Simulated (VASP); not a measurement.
# AlAs5 at 2 levels of theory: results, times and hardware

The system is a crystal of composition AlAs5. A relaxation of cell and atoms at the r²SCAN level (6 atoms, 6×6×10 k mesh) needed 27 min in VASP, with 1 MPI rank on an Intel Xeon.

Starting cell: 6 atoms, space group P4/mmm, edges of 6.490, 6.490 and 3.791 Å, angles of 90°, 26.61 Å³ per atom. Relaxations of cell and atoms, run with VASP 6.6.1. Settings: a 6×6×10 k mesh; no spin polarisation.

| Method | Basis | Relaxed volume (Å³/atom) | Gap (eV) | Wall time | Hardware |
| --- | --- | --- | --- | --- | --- |
| PBE | PAW (Al, As), 600 eV | 26.79 | none | 7.3 min | 1 MPI rank, AMD EPYC 9R45 (Zen 5) |
| r²SCAN | PAW (Al, As), 550 eV | 25.95 | none | 27 min | 1 MPI rank, Intel Xeon |

No ratio is drawn from the two times, since the runs differ in hardware and settings. The time of r²SCAN includes a first relaxation with PBE, which took 7.3 min.

Each step of the r²SCAN run was launched with `mpirun -np 1 vasp_std > vasp.out`.

Times are wall-clock times, each measured once on a shared host, where other jobs can slow it. The results hold for the settings shown, and need not be converged.
